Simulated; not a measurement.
# Timings for Li2S: PBE, PBE0 and more

Li2S has 3 atoms, and is taken here with a charge of −1 and with spin multiplicity 2. A run at the PBE0-D4/def2-TZVPD level (80 basis functions) took 1.4 s, on 4 threads of an Arm Neoverse V1. Every run below took under ten seconds.

Neighbour distances: Li–S 2.07 Å. Single points, run with an electronic-structure code. Settings: def2-TZVPD (80 functions); unrestricted. Each one ran with 4 threads of an Arm Neoverse V1.

| Method | Energy (hartree) | Wall time | Notes |
| --- | --- | --- | --- |
| PBE-D4 | −413.10980 | 0.70 s | no search from other starts; started from an earlier run |
| r²SCAN-D4 | −413.28639 | 1.6 s | no search from other starts; started from an earlier run |
| PBE0-D4 | −413.14550 | 1.4 s |  |

No ratio to PBE-D4 is drawn for r²SCAN-D4 or PBE0-D4, because of different settings or a start from an earlier run. The highest filled level lies above zero in at least one run, where the extra charge is then held only by the finite basis.

The PBE0-D4 run was launched with `dft run in.yaml --threads 4 --pin off --events-out ev --progress --plain --max-ram 3916MiB`.

Times are wall-clock times, each measured once on a shared host, where other jobs can slow it. The times of the program are those of a development build of December 2026. Unless noted, its times include a search for a lower state from other starts. The results hold for the settings shown, and need not be converged.
